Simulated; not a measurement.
# How long does PBE0 take for Sn4Ge3?

Sn4Ge3 has 7 atoms, and is taken here as neutral and with spin multiplicity 3, which need not be its ground state. A run at the PBE0-D4/def2-SVP level (200 basis functions) needed 24 s, on 4 threads of an AMD EPYC 7B13 (Zen 3).

Neighbour distances: Sn–Sn 3.03 to 3.10 Å, Sn–Ge 2.81 to 2.98 Å, Ge–Ge 2.61 to 2.62 Å. Single points, computed with an electronic-structure code. Settings: def2-SVP (200 functions); unrestricted; no search from other starts; core potential. Hardware for each run: 4 threads of an AMD EPYC 7B13 (Zen 3).
- PBE-D4 (started from an earlier run): 9.5 s; energy −7086.73366 hartree
- r²SCAN-D4 (started from an earlier run): 19 s; energy −7087.94630 hartree
- PBE0-D4: 24 s; energy −7086.89597 hartree

No ratio to PBE-D4 is drawn for r²SCAN-D4 or PBE0-D4, because of different settings or a start from an earlier run.

The PBE0-D4 run was launched with `dft run in.yaml --threads 4 --pin off --events-out ev --progress --plain --max-ram 4787MiB`.

Each time is the wall time of a single run on a shared host, where other jobs can slow it. The times of the program are those of a development build of December 2026. The results hold for the settings shown, and need not be converged.
